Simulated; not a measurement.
# Timings for C27H24N2: PBE, PBE0 and more

C27H24N2 (SMILES CN(C)c1ccc(C=Cc2ccc(C=Cc3ccc(C=CC#N)cc3)cc2)cc1) has 53 atoms, and is taken here as neutral and with spin multiplicity 1. A run at the PBE0-D4/def2-TZVP level (1043 basis functions) took 10 s, on one NVIDIA H100 GPU and 2 threads of an AMD EPYC 7R13 (Zen 3), building on an earlier run. Every run below took under a minute.

Neighbour distances: C–N 1.18 to 1.45 Å, C–C 1.37 to 1.46 Å, C–H 1.10 to 1.11 Å. Single points, computed with an electronic-structure code. Settings: density fitting. Each run used one NVIDIA H100 GPU and 2 threads of an AMD EPYC 7R13 (Zen 3).

| Method | Basis | Energy (hartree) | HOMO–LUMO gap (eV) | Dipole (D) | Wall time | Notes |
| --- | --- | --- | --- | --- | --- | --- |
| PBE-D4 | def2-TZVP (1043 functions) | −1151.77149 | 1.43 | 13.95 | 9.5 s | no search from other starts; started from an earlier run; also forces |
| r²SCAN-D4 | def2-TZVP (1043 functions) | −1152.53754 | 1.56 | 13.98 | 11 s | no search from other starts; started from an earlier run; also forces |
| HF | 6-31++G** (666 functions) | −1145.31597 | – | 11.25 | 17 s | also forces |
| PBE0-D4 | def2-TZVP (1043 functions) | −1151.84947 | 2.70 | – | 10 s | no search from other starts; started from an earlier run |

No ratio to PBE-D4/def2-TZVP is drawn for r²SCAN-D4/def2-TZVP or PBE0-D4/def2-TZVP, because of different settings or a start from an earlier run.

The PBE0-D4/def2-TZVP run was launched with `dft run in.yaml --threads 2 --pin off --events-out ev --progress --plain --max-ram 32768MiB --backend cuda --devices 0, --max-vram 18GiB`.

Times are wall-clock times, each measured once on a shared host, where other jobs can slow it. Other jobs may have used the GPU too. The times of the program are those of a development build of December 2026. Unless noted, its times include a search for a lower state from other starts. Results belong to these settings; their convergence is not shown here.
